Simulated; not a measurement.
# What PBE and r²SCAN cost for PdAu3

The system is a crystal of composition PdAu3. A relaxation of cell and atoms at the r²SCAN level (4 atoms, 16×16×16 k mesh) took 11 min, on 1 thread of a virtual AMD Turin (Zen 5).

Starting cell: 4 atoms, space group I4/mmm, edges of 4.944 Å, angles of 130.9°, 130.9° and 71.9°, 16.86 Å³ per atom. Relaxations of cell and atoms, computed with an electronic-structure code. Settings: a 16×16×16 k mesh; no spin polarisation.

| Method | Basis | Relaxed volume (Å³/atom) | Gap (eV) | Wall time | Hardware |
| --- | --- | --- | --- | --- | --- |
| PBE | PAW, 420 eV | 17.23 | none | 5.9 min | 1 thread, Arm Neoverse V1 |
| r²SCAN | PAW, 500 eV | 16.81 | none | 11 min | 1 thread, virtual AMD Turin (Zen 5) |

No cost ratio is given, since the runs differ in hardware and settings.

The r²SCAN run was launched with `dft run input.yaml --threads 1 --pin off --max-ram 3072MiB --backend cpu --events-out ev --progress --plain --runs-dir out`.

Times are wall-clock times, each measured once on a shared host, where other jobs can slow it. The times of the program are those of a development build of December 2026. Results belong to these settings; their convergence is not shown here.
